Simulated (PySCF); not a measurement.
# Si3S3Cl6: results and run times by method

Si3S3Cl6 has 12 atoms, and is taken here as neutral and with spin multiplicity 1. An NMR calculation at the B3LYP/pcSseg-1 level (288 basis functions) took 63 s in PySCF, on 2 threads of an Intel Xeon Platinum 8488C (Sapphire Rapids).

Neighbour distances: Si–Cl 2.04 to 2.05 Å, Si–S 2.13 to 2.14 Å. NMR calculations, run with PySCF 2.14.0 (with in-house routines). Settings: pcSseg-1 (288 functions); density fitting. Hardware for each run: 2 threads of an Intel Xeon Platinum 8488C (Sapphire Rapids).

| Method | HOMO–LUMO gap (eV) | Wall time | Notes |
| --- | --- | --- | --- |
| B3LYP | 6.40 | 63 s |  |
| PBE0 | 6.82 | 76 s | also field gradients and fields on a grid |

No ratio is drawn from the two times, since the runs differ in settings.

Each time is the wall time of a single run on a shared host, where other jobs can slow it. Results belong to these settings; their convergence is not shown here.
